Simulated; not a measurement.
How long does r²SCAN take for AuSn2?

The system is a periodic cell of composition AuSn2. A relaxation of cell and atoms at the r²SCAN level (24 atoms, 6×6×4 k mesh) took 9.4 min, on 8 threads of an Intel Xeon Platinum 8488C (Sapphire Rapids).

Starting cell: 24 atoms, space group Pbca, edges of 6.956, 7.066 and 12.036 Å, angles of 90°, 24.65 Å³ per atom. Relaxations of cell and atoms, run with an electronic-structure code. Settings: a 6×6×4 k mesh; no spin polarisation. Each one ran with 8 threads of an Intel Xeon Platinum 8488C (Sapphire Rapids).

Method  Basis                         Relaxed volume (Å³/atom)  Gap (eV)  Wall time  Notes
LDA     PAW (an earlier set), 420 eV  23.36                     none      8.3 min
PBEsol  PAW (an earlier set), 420 eV  23.99                     none      7.6 min
r²SCAN  PAW (an earlier set), 500 eV  24.67                     none      9.4 min    also fields on a grid

No ratio to LDA is drawn for r²SCAN, since the runs differ in settings.

The r²SCAN run was launched with:
    dft run input.yaml --threads 8 --pin off --max-ram 22528MiB --backend cpu --events-out ev --progress --plain --runs-dir out

Each time is the wall time of a single run on a shared host, where other jobs can slow it. The program was a development build of December 2026, and later builds may differ in speed. Results belong to these settings; their convergence is not shown here.
